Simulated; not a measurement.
# MgZn2TeSe2: results and run times by method

The system is a crystal of composition MgZn2TeSe2. A run at the r²SCAN level (6 atoms, 10×10×10 k mesh) needed 2.1 min, on 1 thread of an Arm Neoverse V2. Every run below took under five minutes.

Cell: 6 atoms, space group I-4m2, edges of 9.409 Å, angles of 154°, 154° and 37.1°, 26.64 Å³ per atom. Single points, run with an electronic-structure code. Settings: a 10×10×10 k mesh; no spin polarisation. Hardware for each run: 1 thread of an Arm Neoverse V2.

| Method | Basis | Gap (eV) | Pressure (GPa) | Largest force (eV/Å) | Wall time | Notes |
| --- | --- | --- | --- | --- | --- | --- |
| PBE | PAW, 420 eV | 1.20 | – | – | 1.8 min | started from an earlier run; also bands on a path |
| r²SCAN | PAW, 500 eV | 1.73 | −1.5 | 0.039 | 2.1 min | also forces and stress |

No cost ratio is given, since the runs differ in settings.

The r²SCAN run was launched with `dft run input.yaml --threads 1 --pin off --max-ram 2560MiB --backend cpu --events-out ev --progress --plain --runs-dir out`.

Times are wall-clock times, each measured once on a shared host, where other jobs can slow it. The program was a development build of December 2026, and later builds may differ in speed. Gaps are read on the k mesh, which can miss the band edges. The results hold for the settings shown, and need not be converged.
